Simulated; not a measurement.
# The cost of calculations on KCl

KCl (SMILES [Cl-].[K+]) has 2 atoms, and is taken here as neutral and with spin multiplicity 1. A run at the CCSD(T)/def2-TZVPPD level (87 basis functions) took 1.0 s, on 2 threads of an Arm Neoverse V2.

No bond of normal length joins K and Cl, which come within 4.03 Å. Single points, computed with an electronic-structure code. Settings: def2-TZVPPD (87 functions). Each run used 2 threads of an Arm Neoverse V2.

| Method | Energy (hartree) | Correlation energy (hartree) | HOMO–LUMO gap (eV) | Wall time | Notes |
| --- | --- | --- | --- | --- | --- |
| PBE-D4 | −1059.76439 | – | – | 1.9 s |  |
| r²SCAN-D4 | −1060.10422 | – | – | 1.6 s |  |
| B3LYP-D4 | −1060.20532 | – | – | 0.95 s |  |
| PBE0-D4 | −1059.84820 | – | 2.50 | 0.80 s |  |
| ωB97M-V | −1060.12267 | – | – | 3.8 s |  |
| CCSD(T) | −1059.10108 | −0.39401 | – | 1.0 s | 10 frozen orbitals |

With matching settings and hardware, r²SCAN-D4 took about 0.85 times as long as PBE-D4, ωB97M-V about 1.9 times and CCSD(T) about 0.51 times. A ratio under one can come from fewer iterations or a quieter host. No ratio to PBE-D4 is drawn for B3LYP-D4 or PBE0-D4, because of a very short run.

The CCSD(T) run was launched with `dft run in.yaml --threads 2 --pin off --events-out ev --progress --plain --max-ram 5222MiB`.

Times are wall-clock times, each measured once on a shared host, where other jobs can slow it. The times of the program are those of a development build of December 2026. Unless noted, its times include a search for a lower state from other starts. The results hold for the settings shown, and need not be converged.
